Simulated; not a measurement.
The cost of calculations on Cu2Al3

Cu2Al3 has 5 atoms, and is taken here as neutral and with spin multiplicity 2. A run at the CCSD(T)/def2-SVP level (116 basis functions) took 18 s, on 4 threads of an Arm Neoverse V2, building on an earlier run.

Neighbour distances: Cu–Cu 2.39 Å, Cu–Al 2.48 to 2.57 Å, Al–Al 2.63 Å. Single points, run with an electronic-structure code. Settings: unrestricted; no search from other starts; started from an earlier run. Each one ran with 4 threads of an Arm Neoverse V2.

Method     Basis                      Energy (hartree)  Correlation energy (hartree)  Wall time  Notes
PBE-D4     def2-TZVP (201 functions)  −4007.54159       –                             4.9 s
r²SCAN-D4  def2-TZVP (201 functions)  −4008.29704       –                             17 s
B3LYP-D4   def2-TZVP (201 functions)  −4008.54983       –                             8.5 s
PBE0-D4    def2-TZVP (201 functions)  −4007.56411       –                             10 s
MP2        def2-TZVP (201 functions)  −4004.67025       −1.09153                      13 s       33 frozen orbitals
RPA@PBE    def2-TZVP (201 functions)  −4004.94440       −1.51828                      8.5 s      33 frozen orbitals
CCSD(T)    def2-SVP (116 functions)   −4003.71150       −0.84149                      18 s       33 frozen orbitals

No ratio to PBE-D4/def2-TZVP is drawn for the higher levels, because of different settings or a start from an earlier run. ⟨S²⟩ of the unrestricted determinant reaches 2.00, against 0.75 for a pure spin state. The T1 diagnostic reaches 0.075, so coupled cluster is less dependable here than usual.

The CCSD(T)/def2-SVP run was launched with:
    dft run in.yaml --threads 4 --pin off --events-out ev --progress --plain --max-ram 4787MiB

Each time is the wall time of a single run on a shared host, where other jobs can slow it. The times of the program are those of a development build of December 2026. The results hold for the settings shown, and need not be converged.
